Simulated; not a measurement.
What PBE and HSE06 cost for GeS2

The system is a crystal of composition GeS2. A run at the HSE06 level (3 atoms, 6×6×6 k mesh) finished in 3.5 min, on 2 threads of an AMD EPYC 7R43 (Zen 3). Every run below took under five minutes.

Cell: 3 atoms, space group R3m, edges of 6.140 Å, angles of 31.8°, 19.06 Å³ per atom. Single points with forces and stress, computed with an electronic-structure code. Settings: no spin polarisation.

Method  Basis        k mesh  Gap (eV)  Pressure (GPa)  Largest force (eV/Å)  Wall time  Hardware                          Notes
PBE     PAW, 420 eV  8×8×8   none      3.1             0.270                 3.5 s      2 threads, AMD EPYC 7R43 (Zen 3)  also bands on a path
r²SCAN  PAW, 500 eV  6×6×6   none      1.0             0.050                 4.6 s      4 threads, Arm Neoverse N1
HSE06   PAW, 420 eV  6×6×6   0.30      −0.7            0.391                 3.5 min    2 threads, AMD EPYC 7R43 (Zen 3)  also bands on a path
PBE0    PAW, 420 eV  6×6×6   0.96      −0.9            0.435                 3.4 min    2 threads, AMD EPYC 7R43 (Zen 3)  also bands on a path

No ratio to PBE is drawn for r²SCAN, HSE06 or PBE0, since the runs differ in hardware or settings.

Starting cell: 3 atoms, space group R3m, edges of 5.630 Å, angles of 35.4°, 17.88 Å³ per atom. Relaxations of cell and atoms, run with an electronic-structure code. Settings: an 8×8×8 k mesh; no spin polarisation. Each run used 2 threads of an AMD EPYC 7R43 (Zen 3).

Method        Basis        Relaxed volume (Å³/atom)  Gap (eV)  Wall time  Notes
PBE-D4        PAW, 420 eV  17.83                     none      23 s       also fields on a grid
r²SCAN+rVV10  PAW, 500 eV  19.06                     none      2.3 min

No cost ratio is given, since the runs differ in settings.

The HSE06 run was launched with:
    dft run input.yaml --threads 2 --pin off --max-ram 2211MiB --backend cpu --events-out ev --progress --plain --runs-dir out

Times are wall-clock times, each measured once on a host shared with other jobs, which makes it rough. The times of the program are those of a development build of December 2026. Gaps are read on the k mesh, which can miss the band edges. Results belong to these settings; their convergence is not shown here.
